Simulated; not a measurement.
# Timings for C3H5BrSi: PBE, CCSD(T) and more

C3H5BrSi (SMILES [SiH3]C1=CC1Br) has 10 atoms, and is taken here as neutral and with spin multiplicity 1. A run at the CCSD(T)/def2-TZVPP level (253 basis functions) finished in 3.7 min, on 4 threads of an Arm Neoverse V2. Every run below took under five minutes.

Neighbour distances include: C–Br 1.97 Å, Si–C 1.84 Å, C–C 1.31 to 1.48 Å, Si–H 1.48 Å. Single points, run with an electronic-structure code. Hardware for each run: 4 threads of an Arm Neoverse V2.

| Method | Basis | Energy (hartree) | Correlation energy (hartree) | HOMO–LUMO gap (eV) | Dipole (D) | Wall time | Notes |
| --- | --- | --- | --- | --- | --- | --- | --- |
| PBE-D4 | def2-TZVPP (253 functions) | −2980.25471 | – | 4.06 | 2.63 | 2.8 s | also forces |
| r²SCAN-D4 | def2-TZVPP (253 functions) | −2980.82854 | – | 4.50 | 2.79 | 6.0 s | also forces |
| B3LYP-D4 | def2-TZVPP (253 functions) | −2981.00755 | – | 5.84 | 2.74 | 6.0 s | also forces |
| PBE0-D4 | def2-TZVPP (253 functions) | −2980.38337 | – | 6.28 | – | 3.6 s |  |
| ωB97X-V | def2-TZVPP (253 functions) | −2980.62536 | – | 10.87 | – | 9.0 s |  |
| B2PLYP | def2-TZVPP (253 functions) | −2980.32729 | – | – | – | 6.5 s | 17 frozen orbitals |
| MP2 | def2-QZVPP (480 functions) | −2979.12366 | −1.23070 | – | – | 26 s | 17 frozen orbitals |
| CCSD(T) | def2-TZVPP (253 functions) | −2978.77988 | −0.95015 | – | – | 3.7 min | 17 frozen orbitals |

On like hardware and at like settings, r²SCAN-D4/def2-TZVPP took about 2.1 times as long as PBE-D4/def2-TZVPP, and B3LYP-D4/def2-TZVPP about 2.1 times. No ratio to PBE-D4/def2-TZVPP is drawn for the other higher levels, since the runs differ in settings.

The CCSD(T)/def2-TZVPP run was launched with `dft run in.yaml --threads 4 --pin off --events-out ev --progress --plain --max-ram 10444MiB`.

Each time is the wall time of a single run on a host shared with other jobs, which makes it rough. The program was a development build of December 2026, and later builds may differ in speed. Unless noted, its times include a search for a lower state from other starts. Results belong to these settings; their convergence is not shown here.
